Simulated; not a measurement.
# The cost of calculations on BiBr3

The system is a crystal of composition BiBr3. A run at the r²SCAN level (8 atoms, 3×3×6 k mesh) took 29 s, on 1 thread of an AMD EPYC 7R43 (Zen 3). Every run below took under a minute.

Cell: 8 atoms, space group P6_3/m, edges of 10.515, 10.515 and 3.880 Å, angles of 90°, 90° and 120°, 46.44 Å³ per atom. Single points, run with an electronic-structure code. Settings: a 3×3×6 k mesh; no spin polarisation. Each run used 1 thread of an AMD EPYC 7R43 (Zen 3).
- PBE (plane waves to 420 eV with PAW; started from an earlier run; also analysis of states): 37 s; gap 2.95 eV
- r²SCAN (plane waves to 500 eV with PAW; also forces and stress): 29 s; gap 3.31 eV, pressure −0.7 GPa, largest force 0.118 eV/Å

No cost ratio is given, since the runs differ in settings.

The r²SCAN run was launched with `dft run input.yaml --threads 1 --pin off --max-ram 2560MiB --backend cpu --events-out ev --progress --plain --runs-dir out`.

Times are wall-clock times, each measured once on a host shared with other jobs, which makes it rough. The times of the program are those of a development build of December 2026. Gaps are read on the k mesh, which can miss the band edges. Results belong to these settings; their convergence is not shown here.
